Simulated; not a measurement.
# The cost of calculations on C4H6CrS4

C4H6CrS4 has 15 atoms, and is taken here with a charge of +1 and with spin multiplicity 2. A run at the r²SCAN-D4/def2-SVP level (189 basis functions) finished in 11 s, on 8 threads of an Arm Neoverse V2. Every run below took under a minute.

Neighbour distances include: Cr–S 2.28 to 2.42 Å, Cr–C 2.03 to 2.12 Å, C–S 1.58 to 1.72 Å, C–C 1.47 Å. Single points, run with an electronic-structure code. Settings: unrestricted. Each one ran with 8 threads of an Arm Neoverse V2.
- r²SCAN-D4 (def2-SVP, 189 functions; no search from other starts): 11 s; energy −2792.08541 hartree
- HF (STO-3G, 80 functions): 17 s; energy −2758.11291 hartree

No ratio is drawn from the two times, since the runs differ in settings. ⟨S²⟩ of the unrestricted determinant reaches 3.26, against 0.75 for a pure spin state.

The r²SCAN-D4/def2-SVP run was launched with `dft run input.yaml --threads 8 --pin off --max-ram 27840MiB --events-out events.jsonl --progress --plain --runs-dir runs`.

Times are wall-clock times, each measured once on a host shared with other jobs, which makes it rough. The times of the program are those of a development build of December 2026. Unless noted, its times include a search for a lower state from other starts. The results hold for the settings shown, and need not be converged.
